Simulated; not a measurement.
What PBE and CCSDT(Q) cost for GeO2

GeO2 has 3 atoms, and is taken here as neutral and with spin multiplicity 3, which need not be its ground state. A run at the CCSDT(Q)/cc-pVDZ level (55 basis functions) needed 86 s, on 1 thread of an Arm Neoverse V1. Every run below took under five minutes.

Neighbour distances: Ge–O 1.74 Å. Single points, run with an electronic-structure code.

Method    Basis                       Energy (hartree)  Correlation energy (hartree)  Dipole (D)  Wall time  Hardware                                            Notes
PBE       cc-pVDZ (55 functions)      −2226.86601       –                             –           8.5 s      1 thread, Arm Neoverse V1                           unrestricted
revPBE    cc-pVDZ (55 functions)      −2227.12843       –                             –           8.0 s      1 thread, Arm Neoverse V1                           unrestricted
r²SCAN    cc-pVDZ (55 functions)      −2227.24314       –                             2.29        12 s       1 thread, Arm Neoverse V1                           unrestricted; also forces
HF        cc-pVDZ (55 functions)      −2225.00291       –                             –           2.9 s      1 thread, Arm Neoverse V1                           unrestricted
B3LYP     cc-pVDZ (55 functions)      −2227.36312       –                             –           3.7 s      1 thread, Arm Neoverse V1                           unrestricted
r²SCANh   cc-pVDZ (55 functions)      −2227.22029       –                             –           8.5 s      1 thread, Arm Neoverse V1                           unrestricted
ωB97M-V   cc-pVDZ (55 functions)      −2227.16074       –                             1.94        28 s       1 thread, Arm Neoverse V1                           unrestricted; also forces
B2PLYP    cc-pVDZ (55 functions)      −2226.77390       –                             –           10 s       1 thread, Arm Neoverse V1                           16 frozen orbitals; unrestricted
RPA@PBE   cc-pVDZ (55 functions)      −2225.58166       −0.70171                      –           13 s       1 thread, Arm Neoverse V1                           16 frozen orbitals; unrestricted
CCSD(T)   cc-pVDZ (55 functions)      −2225.41275       −0.40984                      –           25 s       1 thread, Arm Neoverse V1                           16 frozen orbitals; unrestricted
CCSD(T)   def2-TZVPP (110 functions)  −2225.62348       −0.53291                      –           9.5 s      1 × NVIDIA H100 + 2 threads, AMD EPYC 7R13 (Zen 3)  16 frozen orbitals; restricted open-shell
CCSDT(Q)  cc-pVDZ (55 functions)      −2225.42041       −0.41748                      –           86 s       1 thread, Arm Neoverse V1                           16 frozen orbitals; unrestricted

No ratio to PBE/cc-pVDZ is drawn for the higher levels, because of different hardware or settings or searches for a lower state. CCSDT(Q)/cc-pVDZ lies 7.66 millihartree below CCSD(T)/cc-pVDZ. The T1 diagnostic reaches 0.082, so coupled cluster is less dependable here than usual.

Neighbour distances: Ge–O 1.74 Å. The geometry need not be a minimum. Single points, run with an electronic-structure code. Settings: cc-pVDZ (55 functions). Each one ran with 1 thread of an Arm Neoverse V1.

Method           Energy (hartree)  Correlation energy (hartree)  Wall time  Notes
PBE              −2226.86627       –                             7.5 s      unrestricted
MP2              −2225.37278       −0.38088                      8.5 s      11 frozen orbitals; restricted open-shell
SC-NEVPT2(12,8)  −2225.35072       –                             1.8 s      frozen core; restricted open-shell; no search from other starts

No ratio to PBE is drawn for MP2 or SC-NEVPT2(12,8), since the runs differ in settings.

The CCSDT(Q)/cc-pVDZ run was launched with:
    dft run in.yaml --threads 1 --pin off --events-out ev --progress --plain --max-ram 2393MiB

Times are wall-clock times, each measured once on a shared host, where other jobs can slow it. Other jobs may have used the GPU too. The program was a development build of December 2026, and later builds may differ in speed. Unless noted, its times include a search for a lower state from other starts. The results hold for the settings shown, and need not be converged.
